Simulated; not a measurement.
# How long does PBE-QIDH take for Al8As8H22?

Al8As8H22 has 38 atoms, and is taken here with a charge of +1 and with spin multiplicity 2. A run at the PBE-QIDH/def2-SVP level (510 basis functions) took 12 s, on one NVIDIA H100 GPU and 2 threads of an AMD EPYC 7R13 (Zen 3), building on an earlier run. Every run below took under a minute.

Neighbour distances: Al–As 2.48 to 2.56 Å, As–H 1.52 to 1.53 Å, Al–H 1.60 to 1.61 Å. Single points, computed with an electronic-structure code. Settings: def2-SVP (510 functions); unrestricted; no search from other starts; density fitting. Each one ran with one NVIDIA H100 GPU and 2 threads of an AMD EPYC 7R13 (Zen 3).
- PBE-D4 (started from an earlier run): 6.0 s; energy −19833.24015 hartree
- PBE0-D4: 7.5 s; energy −19833.98304 hartree
- PBE-QIDH (112 frozen orbitals; started from an earlier run): 12 s; energy −19830.47681 hartree

No ratio to PBE-D4 is drawn for PBE0-D4 or PBE-QIDH, because of different settings or a start from an earlier run.

The PBE-QIDH run was launched with `dft run in.yaml --threads 2 --pin off --events-out ev --progress --plain --max-ram 20480MiB --backend cuda --devices 0, --max-vram 18GiB`.

Each time is the wall time of a single run on a shared host, where other jobs can slow it. Other jobs may have used the GPU too. The times of the program are those of a development build of December 2026. Results belong to these settings; their convergence is not shown here.
